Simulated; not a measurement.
# Timings for C5H12N: PBE, PBE0 and more

C5H12N has 18 atoms, and is taken here with a charge of −1 and with spin multiplicity 1. A run at the PBE0-D4/def2-TZVPD level (330 basis functions) took 4.7 s, on 4 threads of an Intel Xeon 6975P-C (Granite Rapids). Every run below took under ten seconds.

Neighbour distances: C–N 1.46 Å, C–C 1.49 to 1.55 Å, N–H 1.02 Å, C–H 1.09 to 1.11 Å. Single points, computed with an electronic-structure code. Settings: def2-TZVPD (330 functions); no search from other starts. Hardware for each run: 4 threads of an Intel Xeon 6975P-C (Granite Rapids).
- BLYP-D4 (started from an earlier run): 3.7 s; energy −252.40543 hartree, HOMO–LUMO gap 0.43 eV
- PBE-D4 (started from an earlier run): 3.3 s; energy −252.18049 hartree, HOMO–LUMO gap 0.46 eV
- PBE0-D4: 4.7 s; energy −252.20838 hartree, HOMO–LUMO gap 1.43 eV

No ratio to PBE-D4 is drawn for PBE0-D4, since the runs differ in settings. The highest filled level lies above zero in at least one run, where the extra charge is then held only by the finite basis.

The PBE0-D4 run was launched with `dft run in.yaml --threads 4 --pin off --events-out ev --progress --plain --max-ram 8704MiB`.

Each time is the wall time of a single run on a shared host, where other jobs can slow it. The program was a development build of December 2026, and later builds may differ in speed. Results belong to these settings; their convergence is not shown here.
